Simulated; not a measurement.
# What PBEsol and HSE06 cost for BaF2

The system is a periodic cell of composition BaF2. A run at the HSE06 level (96 atoms, 1×1×1 k mesh) needed 3.4 min, on one NVIDIA H100 GPU and 2 threads of an AMD EPYC 7R13 (Zen 3). Every run below took under five minutes.

Cell: 96 atoms, space group P1, edges of 12.570, 12.570 and 12.275 Å, angles of 90°, 20.20 Å³ per atom. Single points with forces, populations and analysis of states, run with an electronic-structure code. Settings: a 1×1×1 k mesh; no spin polarisation. Each one ran with one NVIDIA H100 GPU and 2 threads of an AMD EPYC 7R13 (Zen 3).
- PBEsol (plane waves to 420 eV with PAW; also stress): 22 s; gap 4.65 eV, largest force 6.721 eV/Å
- r²SCAN (plane waves to 500 eV with PAW): 26 s; gap 5.12 eV, largest force 7.268 eV/Å
- HSE06 (plane waves to 420 eV with PAW; also fields on a grid): 3.4 min; gap 6.53 eV, largest force 7.100 eV/Å

No ratio to PBEsol is drawn for r²SCAN or HSE06, since the runs differ in settings. From PBEsol to HSE06 the gap goes from 4.65 to 6.53 eV. The forces show that the atoms are well away from equilibrium.

The HSE06 run was launched with `dft run in.yaml --threads 2 --pin off --max-ram 20900MiB --runs-dir r --events-out ev --progress --plain --backend cuda --devices 0, --max-vram 18GiB`.

Each time is the wall time of a single run on a shared host, where other jobs can slow it. Other jobs may have used the GPU too. The program was a development build of December 2026, and later builds may differ in speed. Gaps are read on the k mesh, which can miss the band edges. The results hold for the settings shown, and need not be converged.
